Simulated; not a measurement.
How long does r²SCAN take for CH2AgBrGe?

CH2AgBrGe has 6 atoms, and is taken here as neutral and with spin multiplicity 1. A run at the r²SCAN-D4/def2-SVP level (119 basis functions) took 3.0 s, on 2 threads of an Arm Neoverse V1. Every run below took under ten seconds.

Neighbour distances include: Ag–Ge 2.63 Å, Ag–C 2.12 Å, Ge–C 1.79 Å, Br–H 1.45 Å. No bond of normal length joins CHAgGe and HBr, which come within 1.99 Å. Single points, run with an electronic-structure code. Each one ran with 2 threads of an Arm Neoverse V1.

Method     Basis                     Energy (hartree)  Wall time  Notes
r²SCAN-D4  def2-SVP (119 functions)  −4836.77922       3.0 s      no search from other starts; core potential
HF         STO-3G (70 functions)     −9781.39303       2.1 s

No cost ratio is given, since the runs differ in settings.

The r²SCAN-D4/def2-SVP run was launched with:
    dft run input.yaml --threads 2 --pin off --max-ram 4350MiB --events-out events.jsonl --progress --plain --runs-dir runs

Each time is the wall time of a single run on a shared host, where other jobs can slow it. The program was a development build of December 2026, and later builds may differ in speed. Unless noted, its times include a search for a lower state from other starts. The results hold for the settings shown, and need not be converged.
